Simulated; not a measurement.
# CH2GeTeZn at 2 levels of theory: results, times and hardware

CH2GeTeZn has 6 atoms, and is taken here as neutral and with spin multiplicity 1. A run at the r²SCAN-D4/def2-SVP level (113 basis functions) finished in 5.4 s, on 2 threads of an Intel Xeon at 2.5 GHz (Skylake/Cascade Lake).

Neighbour distances: Ge–Te 2.67 Å, Zn–Te 2.44 Å, Ge–C 1.85 Å, C–H 1.08 Å. Single points, computed with an electronic-structure code. Each run used 2 threads of an Intel Xeon at 2.5 GHz (Skylake/Cascade Lake).

| Method | Basis | Energy (hartree) | Wall time | Notes |
| --- | --- | --- | --- | --- |
| r²SCAN-D4 | def2-SVP (113 functions) | −4163.17954 | 5.4 s | no search from other starts; core potential |
| HF | STO-3G (70 functions) | −10394.66357 | 25 s |  |

No ratio is drawn from the two times, since the runs differ in settings.

The r²SCAN-D4/def2-SVP run was launched with `dft run input.yaml --threads 2 --pin off --max-ram 4350MiB --events-out events.jsonl --progress --plain --runs-dir runs`.

Each time is the wall time of a single run on a host shared with other jobs, which makes it rough. The program was a development build of December 2026, and later builds may differ in speed. Unless noted, its times include a search for a lower state from other starts. Results belong to these settings; their convergence is not shown here.
